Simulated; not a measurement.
# What HF and r²SCAN cost for CH2AlO

CH2AlO (SMILES [C]1=[O+][AlH2-]1) has 5 atoms, and is taken here as neutral and with spin multiplicity 2. A run at the r²SCAN-D4/def2-SVP level (56 basis functions) took 2.0 s, on 1 thread of an Arm Neoverse V1. Every run below took under ten seconds.

Neighbour distances: Al–O 1.89 Å, Al–C 2.01 Å, C–O 1.22 Å, Al–H 1.54 Å. Single points, computed with an electronic-structure code. Settings: unrestricted. Hardware for each run: 1 thread of an Arm Neoverse V1.

| Method | Basis | Energy (hartree) | Wall time | Notes |
| --- | --- | --- | --- | --- |
| r²SCAN-D4 | def2-SVP (56 functions) | −356.62293 | 2.0 s | no search from other starts |
| HF | STO-3G (21 functions) | −351.34823 | 0.12 s |  |

No cost ratio is given, since the runs differ in settings.

The r²SCAN-D4/def2-SVP run was launched with `dft run input.yaml --threads 1 --pin off --max-ram 2610MiB --events-out events.jsonl --progress --plain --runs-dir runs`.

Each time is the wall time of a single run on a shared host, where other jobs can slow it. The times of the program are those of a development build of December 2026. Unless noted, its times include a search for a lower state from other starts. Results belong to these settings; their convergence is not shown here.
